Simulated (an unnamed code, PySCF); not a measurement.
# How long does CCSD(T) take for SiNH5O2?

SiNH5O2 (SMILES N[SiH](O)O) has 9 atoms, and is taken here as neutral and with spin multiplicity 1. A run at the CCSD(T)/def2-QZVPP level (391 basis functions) needed 16 s in the unnamed code, on one NVIDIA H100 GPU and 2 threads of an AMD EPYC 7R13 (Zen 3).

Neighbour distances include: Si–O 1.64 Å, Si–N 1.71 Å, Si–H 1.47 Å, O–H 0.96 Å. Single points, computed with the unnamed code.

| Method | Basis | Energy (hartree) | Correlation energy (hartree) | HOMO–LUMO gap (eV) | Dipole (D) | Wall time | Hardware | Notes |
| --- | --- | --- | --- | --- | --- | --- | --- | --- |
| LDA | def2-TZVPP (205 functions) | −495.24274 | – | 6.14 | – | 1.0 s | 2 threads, AMD EPYC 7R13 (Zen 3) |  |
| BLYP-D4 | def2-TZVPP (205 functions) | −497.91033 | – | 5.94 | – | 1.5 s | 2 threads, AMD EPYC 7R13 (Zen 3) |  |
| B97M-V | def2-TZVPP (205 functions) | −497.81666 | – | 6.74 | – | 6.0 s | 2 threads, AMD EPYC 7R13 (Zen 3) |  |
| r²SCAN-D4 | def2-TZVPP (205 functions) | −497.81984 | – | 7.16 | 3.04 | 3.4 s | 2 threads, AMD EPYC 7R13 (Zen 3) | also forces |
| HSE06-D4 | def2-TZVPP (205 functions) | −497.58700 | – | 7.65 | – | 2.5 s | 2 threads, AMD EPYC 7R13 (Zen 3) |  |
| LC-ωPBE | def2-TZVPP (205 functions) | −497.74050 | – | 13.40 | – | 2.1 s | 2 threads, AMD EPYC 7R13 (Zen 3) |  |
| PBE0-D4 | def2-TZVPP (205 functions) | −497.60351 | – | 8.43 | – | 2.4 s | 2 threads, AMD EPYC 7R13 (Zen 3) |  |
| PBE-QIDH | def2-TZVPP (205 functions) | −497.49372 | – | – | – | 4.7 s | 2 threads, AMD EPYC 7R13 (Zen 3) | 8 frozen orbitals |
| RPA@PBE | def2-TZVPP (205 functions) | −497.51503 | −1.28769 | – | – | 4.8 s | 2 threads, AMD EPYC 7R13 (Zen 3) | 8 frozen orbitals |
| CCSD(T) | def2-TZVPP (205 functions) | −497.14592 | −0.87007 | – | – | 2.0 s | 1 × NVIDIA H100 + 2 threads, AMD EPYC 7R13 (Zen 3) | 8 frozen orbitals |
| CCSD(T) | def2-QZVPP (391 functions) | −497.22756 | −0.93151 | – | – | 16 s | 1 × NVIDIA H100 + 2 threads, AMD EPYC 7R13 (Zen 3) | 8 frozen orbitals |

At the same numerical settings on the same kind of machine, B97M-V/def2-TZVPP took about 6.0 times as long as LDA/def2-TZVPP, PBE0-D4/def2-TZVPP about 2.4 times and PBE-QIDH/def2-TZVPP about 4.7 times. No ratio to LDA/def2-TZVPP is drawn for some of the others, because of different hardware or settings or possibly different loads on the hosts.

Another geometry was used too. Neighbour distances include: Si–O 1.66 Å, Si–N 1.73 Å, Si–H 1.48 Å, O–H 0.96 Å. NMR calculations, computed with PySCF 2.14.0 (with in-house routines). Settings: pcSseg-2 (221 functions); density fitting. Hardware for each run: 1 thread of an Arm Neoverse V2.

| Method | Mean H shielding (ppm) | HOMO–LUMO gap (eV) |
| --- | --- | --- |
| PBE | 29.40 | 5.81 |
| B3LYP | 29.63 | 7.45 |

Another geometry was used too. Neighbour distances include: Si–O 1.62 to 1.63 Å, Si–N 1.60 Å, Si–H 1.71 to 1.77 Å, O–H 0.96 Å. The geometry comes from a search for a transition state. Single points, computed with the unnamed code. Each run used 4 threads of an Intel Xeon at 2.5 GHz.

| Method | Basis | Energy (hartree) | Correlation energy (hartree) | Wall time | Notes |
| --- | --- | --- | --- | --- | --- |
| PBE-D4 | def2-TZVPP (205 functions) | −497.46656 | – | 4.7 s |  |
| MP2 | def2-QZVPP (391 functions) | −497.06662 | −0.91098 | 28 s | 8 frozen orbitals |

No ratio is drawn from the two times, since the runs differ in settings.

The CCSD(T)/def2-QZVPP run was launched with `dft run in.yaml --threads 2 --pin off --events-out ev --progress --plain --max-ram 22528MiB --backend cuda --devices 0, --max-vram 18GiB`.

Each time is the wall time of a single run on a shared host, where other jobs can slow it. Other jobs may have used the GPU too. The times of the unnamed code are those of a development build of December 2026. Unless noted, its times include a search for a lower state from other starts. Results belong to these settings; their convergence is not shown here.
